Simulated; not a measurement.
# The cost of calculations on BSiH4SF

BSiH4SF (SMILES BS[SiH2]F) has 8 atoms, and is taken here as neutral and with spin multiplicity 1. A run at the CCSD(T)/def2-TZVP level (160 basis functions) took 34 s, on 2 threads of an Intel Xeon at 2.5 GHz (Skylake/Cascade Lake). Every run below took under a minute.

Neighbour distances include: Si–S 2.16 Å, Si–F 1.61 Å, B–S 1.80 Å, Si–H 1.48 Å. Single points, run with an electronic-structure code. Hardware for each run: 2 threads of an Intel Xeon at 2.5 GHz (Skylake/Cascade Lake).

| Method | Basis | Energy (hartree) | Correlation energy (hartree) | HOMO–LUMO gap (eV) | Dipole (D) | Wall time | Notes |
| --- | --- | --- | --- | --- | --- | --- | --- |
| PBE0 | def2-TZVPD (202 functions) | −814.55717 | – | 6.92 | 1.24 | 11 s | also forces |
| CCSD(T) | def2-TZVP (160 functions) | −813.80131 | −0.70332 | – | – | 34 s | 12 frozen orbitals |

No ratio is drawn from the two times, since the runs differ in settings.

Another geometry was used too. Neighbour distances include: Si–S 2.16 Å, Si–F 1.60 Å, B–S 1.75 Å, Si–H 1.45 Å. Single point, computed with an electronic-structure code. Settings: def2-SVP (84 functions); no search from other starts. r²SCAN-D4 took 2.1 s on 2 threads of an Intel Xeon at 2.5 GHz (Skylake/Cascade Lake). Result: energy −814.43482 hartree.

The CCSD(T)/def2-TZVP run was launched with `dft run input.yaml --threads 2 --pin off --max-ram 4350MiB --events-out events.jsonl --progress --plain --runs-dir runs`.

Each time is the wall time of a single run on a host shared with other jobs, which makes it rough. The times of the program are those of a development build of December 2026. Unless noted, its times include a search for a lower state from other starts. Results belong to these settings; their convergence is not shown here.
